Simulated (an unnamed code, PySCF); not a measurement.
CH9ClSi3: results and run times by method

CH9ClSi3 (SMILES C[SiH2][SiH]([SiH3])Cl) has 14 atoms, and is taken here as neutral and with spin multiplicity 1.

Neighbour distances include: Si–Cl 2.09 Å, Si–Si 2.34 Å, Si–C 1.88 Å, Si–H 1.49 to 1.50 Å. NMR calculations, run with PySCF 2.14.0 (with in-house routines). Settings: pcSseg-1 (158 functions); density fitting. Each run used 1 thread of an Arm Neoverse V1.

Method     Mean C shielding (ppm)  Mean H shielding (ppm)  HOMO–LUMO gap (eV)  Wall time
KT2        193.0                   28.33                   4.86                22 s
PBE        190.3                   28.33                   4.92                21 s
B3LYP      189.1                   28.64                   6.50                17 s
BHandHLYP  193.7                   28.78                   8.80                13 s
PBE0       194.6                   28.47                   6.85                14 s

With matching settings and hardware, PBE0 took about 0.67 times as long as PBE. A ratio under one can come from fewer iterations or a quieter host.

Another geometry was used too. Neighbour distances include: Si–Cl 2.11 Å, Si–Si 2.35 Å, Si–C 1.89 Å, Si–H 1.50 to 1.51 Å. Single points, run with the unnamed code. Each one ran with 2 threads of an Intel Xeon 6975P-C (Granite Rapids).

Method   Basis                       Energy (hartree)  Correlation energy (hartree)  Notes
MP2      def2-TZVPP (325 functions)  −1370.26402       −0.74362                      21 frozen orbitals
CCSD(T)  def2-SVP (131 functions)    −1369.69090       −0.68163                      21 frozen orbitals

Another geometry was used too. Neighbour distances include: Si–Cl 2.06 Å, Si–Si 2.33 Å, Si–C 1.90 Å, Si–H 1.47 to 1.48 Å. Single point, run with the unnamed code. Settings: def2-SVP (131 functions); no search from other starts; r²SCAN-D4 on 2 threads of an Intel Xeon 6975P-C (Granite Rapids). Result: energy −1371.65998 hartree, HOMO–LUMO gap 5.46 eV.

The CCSD(T)/def2-SVP run was launched with:
    dft run input.yaml --threads 2 --pin off --max-ram 5220MiB --events-out events.jsonl --progress --plain --runs-dir runs

Each time is the wall time of a single run on a shared host, where other jobs can slow it. The results hold for the settings shown, and need not be converged.
